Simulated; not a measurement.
# How long does CCSD(T) take for BH3OBr?

BH3OBr has 6 atoms, and is taken here with a charge of +1 and with spin multiplicity 1. A run at the CCSD(T)/def2-TZVPP level (152 basis functions) finished in 25 s, on 2 threads of an Arm Neoverse V2. Every run below took under a minute.

Neighbour distances: B–Br 1.83 Å, B–O 1.46 Å, O–H 0.97 to 0.98 Å, B–H 1.18 Å. Single points, run with an electronic-structure code. Settings: def2-TZVPP (152 functions). Each run used 2 threads of an Arm Neoverse V2.
- PBE-D4: 1.2 s; energy −2675.32042 hartree
- r²SCAN-D4: 2.6 s; energy −2675.76034 hartree
- B3LYP-D4: 1.9 s; energy −2675.86861 hartree
- PBE0-D4: 1.7 s; energy −2675.41755 hartree, HOMO–LUMO gap 7.13 eV
- ωB97M-V: 5.5 s; energy −2675.64657 hartree
- CCSD(T) (11 frozen orbitals): 25 s; energy −2674.18553 hartree, correlation energy −0.65099 hartree

On like hardware and at like settings, r²SCAN-D4 took about 2.0 times as long as PBE-D4, ωB97M-V about 4.4 times and CCSD(T) about 20 times.

The CCSD(T) run was launched with `dft run in.yaml --threads 2 --pin off --events-out ev --progress --plain --max-ram 4352MiB`.

Each time is the wall time of a single run on a host shared with other jobs, which makes it rough. The program was a development build of December 2026, and later builds may differ in speed. Unless noted, its times include a search for a lower state from other starts. The results hold for the settings shown, and need not be converged.
